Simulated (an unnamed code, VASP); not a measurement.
The cost of calculations on Hf8AlO16

The system is a supercell of composition Hf8AlO16 with a charge of +1 per cell. A run at the HSE06 level (25 atoms, 1×1×1 shifted k mesh) finished in 13 s in the unnamed code, on 8 threads of an Intel Xeon 6975P-C (Granite Rapids).

Cell: 25 atoms, edges of 7.192, 7.352 and 7.330 Å, angles of 58.7°, 60.8° and 60.5°, 10.95 Å³ per atom. Single points with forces, computed with the unnamed code. Settings: no spin polarisation.

Method  Basis                         k mesh         Gap (eV)  Largest force (eV/Å)  Wall time  Hardware
PBE     PAW (an earlier set), 420 eV  2×2×2 shifted  1.32      0.452                 2.9 s      8 threads, Intel Xeon 6975P-C (Granite Rapids)
r²SCAN  PAW (an earlier set), 500 eV  1×1×1 shifted  1.91      0.295                 2.2 s      8 threads, Intel Xeon 6975P-C (Granite Rapids)
HSE06   PAW (an earlier set), 420 eV  1×1×1 shifted  2.61      0.310                 13 s       8 threads, Intel Xeon 6975P-C (Granite Rapids)
HSE06   PAW (an earlier set), 420 eV  1×1×1 shifted  2.61      0.310                 31 s       1 × NVIDIA H100 + 2 threads, AMD EPYC 7R13 (Zen 3)

No ratio to PBE is drawn for r²SCAN, HSE06 (CPU) or HSE06 (GPU), since the runs differ in hardware or settings. At one k point in this cell, the results of HSE06 (CPU) and HSE06 (GPU) may be off.

Another structure of this composition: 25 atoms, edges of 7.471, 6.784 and 7.336 Å, angles of 63.8°, 65.7° and 61.7°, 11.36 Å³ per atom. Single points with forces and stress, run with VASP 6.6.1. Settings: a 1×1×1 shifted k mesh; no spin polarisation.

Method  Basis                       Largest force (eV/Å)  Hardware                                                 Notes
PBE     PAW (Al, Hf_pv, O), 520 eV  0.348                 1 MPI rank, Intel Xeon Platinum 8481C (Sapphire Rapids)
r²SCAN  PAW (Al, Hf_pv, O), 580 eV  0.326                 1 MPI rank, AMD EPYC (Zen 5)                             symmetry off
HSE06   PAW (Al, Hf_pv, O), 520 eV  0.443                 1 MPI rank, AMD EPYC (Zen 5)                             PRECFOCK = Fast; symmetry off; also fields on a grid

The HSE06 (unnamed code, CPU) run was launched with:
    dft run input.yaml --threads 8 --pin off --max-ram 19783MiB --backend cpu --events-out ev --progress --plain --runs-dir out

Times are wall-clock times, each measured once on a host shared with other jobs, which makes it rough. Other jobs may have used the GPU too. The times of the unnamed code are those of a development build of December 2026. Gaps lie between the cell's highest filled and lowest empty level on the k mesh. The 1×1×1 mesh is coarse, and a denser one would cost more. Results belong to these settings; their convergence is not shown here.
